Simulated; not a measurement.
# The cost of calculations on C9H16B

C9H16B has 26 atoms, and is taken here with a charge of +1 and with spin multiplicity 1. A run at the PBE0-D4/def2-TZVP level (406 basis functions) finished in 8.0 s, on one NVIDIA H100 GPU and 2 threads of an AMD EPYC 7R13 (Zen 3).

Neighbour distances: C–C 1.50 to 1.55 Å, B–C 1.61 to 1.91 Å, C–H 1.10 to 1.12 Å, B–H 1.23 Å. Single points, computed with an electronic-structure code. Settings: def2-TZVP (406 functions); no search from other starts; density fitting. Each run used one NVIDIA H100 GPU and 2 threads of an AMD EPYC 7R13 (Zen 3).

| Method | Energy (hartree) | HOMO–LUMO gap (eV) | Wall time | Notes |
| --- | --- | --- | --- | --- |
| PBE-D4 | −376.71539 | 0.42 | 4.7 s | started from an earlier run |
| PBE0-D4 | −376.76538 | 2.14 | 8.0 s |  |
| r²SCANh-D4 | −376.97365 | 1.25 | 6.5 s | started from an earlier run |

No ratio to PBE-D4 is drawn for PBE0-D4 or r²SCANh-D4, because of different settings or a start from an earlier run.

The PBE0-D4 run was launched with `dft run in.yaml --threads 2 --pin off --events-out ev --progress --plain --max-ram 32768MiB --backend cuda --devices 0, --max-vram 18GiB`.

Times are wall-clock times, each measured once on a shared host, where other jobs can slow it. Other jobs may have used the GPU too. The times of the program are those of a development build of December 2026. Results belong to these settings; their convergence is not shown here.
